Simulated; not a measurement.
# What PBEsol and r²SCAN cost for KLaF4

The system is a crystal of composition KLaF4. A relaxation of cell and atoms at the r²SCAN+rVV10 level (6 atoms, 6×6×6 k mesh) took 6.4 min, on 2 threads of an AMD EPYC 7R13 (Zen 3).

Starting cell: 6 atoms, space group I-4, edges of 5.172 Å, angles of 102.1°, 102.1° and 125.6°, 16.68 Å³ per atom. Relaxation of cell and atoms, run with an electronic-structure code. Further output: fields on a grid. Settings: plane waves to 500 eV with PAW; a 6×6×6 k mesh; no spin polarisation. r²SCAN+rVV10 took 6.4 min on 2 threads of an AMD EPYC 7R13 (Zen 3). Result: relaxed volume 17.61 Å³/atom, gap 6.67 eV.

Starting cell: 6 atoms, space group I-4, edges of 5.365 Å, angles of 123.8°, 123.8° and 83.5°, 17.02 Å³ per atom. Relaxation of cell and atoms, computed with an electronic-structure code. Settings: plane waves to 420 eV with PAW; a 6×6×6 k mesh; no spin polarisation. PBEsol took 3.0 min on 2 threads of an AMD EPYC 7R13 (Zen 3). Result: relaxed volume 16.68 Å³/atom, gap 6.03 eV.

The r²SCAN+rVV10 run was launched with `dft run input.yaml --threads 2 --pin off --max-ram 20275MiB --backend cpu --events-out ev --progress --plain --runs-dir out`.

Times are wall-clock times, each measured once on a shared host, where other jobs can slow it. The times of the program are those of a development build of December 2026. Gaps are read on the k mesh, which can miss the band edges. The results hold for the settings shown, and need not be converged.
